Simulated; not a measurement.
# Pt3C2: results and run times by method

The system is a periodic cell of composition Pt3C2. A relaxation of cell and atoms at the r²SCAN level (10 atoms, 12×6×6 k mesh) finished in 4.4 min, on 2 threads of a virtual AMD Turin (Zen 5). Every run below took under ten minutes.

Starting cell: 10 atoms, edges of 3.029, 7.206 and 5.631 Å, angles of 90°, 90.2° and 90°, 12.29 Å³ per atom. Relaxation of cell and atoms, run with an electronic-structure code. Further output: fields on a grid. Settings: plane waves to 500 eV with PAW; a 12×6×6 k mesh; no spin polarisation. r²SCAN took 4.4 min on 2 threads of a virtual AMD Turin (Zen 5). Result: relaxed volume 12.29 Å³/atom, no gap.

Starting cell: 10 atoms, space group Cmcm, edges of 3.157, 6.885 and 5.722 Å, angles of 90°, 106° and 90°, 11.96 Å³ per atom. Relaxation of cell and atoms, run with an electronic-structure code. Settings: plane waves to 420 eV with PAW; a 6×4×4 k mesh; no spin polarisation. PBEsol took 4.9 min on 2 threads of an AMD EPYC 7R43 (Zen 3). Result: relaxed volume 12.05 Å³/atom, no gap.

The r²SCAN run was launched with `dft run input.yaml --threads 2 --pin off --max-ram 5120MiB --backend cpu --events-out ev --progress --plain --runs-dir out`.

Each time is the wall time of a single run on a host shared with other jobs, which makes it rough. The program was a development build of December 2026, and later builds may differ in speed. Results belong to these settings; their convergence is not shown here.
